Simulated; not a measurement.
# Timings for Zn5Se5: PBE, PBE0 and more

Zn5Se5 has 10 atoms, and is taken here as neutral and with spin multiplicity 1. A run at the PBE0-D4/def2-SVP level (315 basis functions) took 51 s, on 4 threads of an Arm Neoverse V2, building on an earlier run.

Neighbour distances: Se–Se 2.60 Å, Zn–Se 2.29 to 3.01 Å, Zn–Zn 2.38 to 2.99 Å. Single points, run with an electronic-structure code. Settings: def2-SVP (315 functions); no search from other starts; started from an earlier run. Each one ran with 4 threads of an Arm Neoverse V2.

| Method | Energy (hartree) | HOMO–LUMO gap (eV) | Dipole (D) | Wall time | Notes |
| --- | --- | --- | --- | --- | --- |
| PBE-D4 | −20899.24518 | 1.26 | 5.30 | 14 s | also forces |
| r²SCAN-D4 | −20902.31034 | 1.45 | – | 31 s |  |
| PBE0-D4 | −20899.75370 | 2.83 | – | 51 s |  |

No ratio to PBE-D4 is drawn for r²SCAN-D4 or PBE0-D4, since the runs differ in settings.

The PBE0-D4 run was launched with `dft run in.yaml --threads 4 --pin off --events-out ev --progress --plain --max-ram 6963MiB`.

Each time is the wall time of a single run on a shared host, where other jobs can slow it. The times of the program are those of a development build of December 2026. Results belong to these settings; their convergence is not shown here.
